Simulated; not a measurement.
What LDA and CCSD(T) cost for C2H3ClOTe

C2H3ClOTe (SMILES ClC1([TeH])CO1) has 8 atoms, and is taken here as neutral and with spin multiplicity 1. A run at the CCSD(T)/def2-TZVPP level (227 basis functions) took 3.2 min, on 4 threads of an Arm Neoverse V1.

Neighbour distances include: C–Te 2.14 Å, C–Cl 1.76 Å, C–O 1.38 to 1.43 Å, C–C 1.46 Å. Single points, computed with an electronic-structure code. Settings: core potential. Each one ran with 4 threads of an Arm Neoverse V1.

Method      Basis                       Energy (hartree)  Correlation energy (hartree)  HOMO–LUMO gap (eV)  Dipole (D)  Wall time  Notes
LDA         def2-TZVPP (227 functions)  −878.36345        –                             3.28                –           1.2 s
revPBE-D4   def2-TZVPP (227 functions)  −881.42313        –                             3.33                –           2.0 s
B97M-V      def2-TZVPP (227 functions)  −881.32926        –                             3.71                –           9.0 s
r²SCAN-D4   def2-TZVPP (227 functions)  −881.47368        –                             3.69                1.68        5.5 s      also forces
HSE06-D4    def2-TZVPP (227 functions)  −881.15652        –                             4.45                –           3.5 s
PBE0-D4     def2-TZVPP (227 functions)  −881.17393        –                             5.21                –           3.2 s
r²SCAN0-D4  def2-TZVPP (227 functions)  −881.41844        –                             5.45                –           5.5 s
B2PLYP      def2-TZVPP (227 functions)  −881.05170        –                             –                   –           6.0 s      12 frozen orbitals
MP2         def2-QZVPP (413 functions)  −880.30401        −1.43951                      –                   –           18 s       12 frozen orbitals
RPA@PBE     def2-TZVPP (227 functions)  −880.56454        −1.78348                      –                   –           5.5 s      12 frozen orbitals
CCSD(T)     def2-TZVPP (227 functions)  −880.11137        −1.26855                      –                   –           3.2 min    12 frozen orbitals

At the same numerical settings on the same kind of machine, B2PLYP/def2-TZVPP took about 4.8 times as long as LDA/def2-TZVPP, RPA@PBE/def2-TZVPP about 4.4 times and CCSD(T)/def2-TZVPP about 150 times. No ratio to LDA/def2-TZVPP is drawn for r²SCAN-D4/def2-TZVPP or MP2/def2-QZVPP, since the runs differ in settings.

The CCSD(T)/def2-TZVPP run was launched with:
    dft run in.yaml --threads 4 --pin off --events-out ev --progress --plain --max-ram 10444MiB

Times are wall-clock times, each measured once on a shared host, where other jobs can slow it. The times of the program are those of a development build of December 2026. Unless noted, its times include a search for a lower state from other starts. The results hold for the settings shown, and need not be converged.
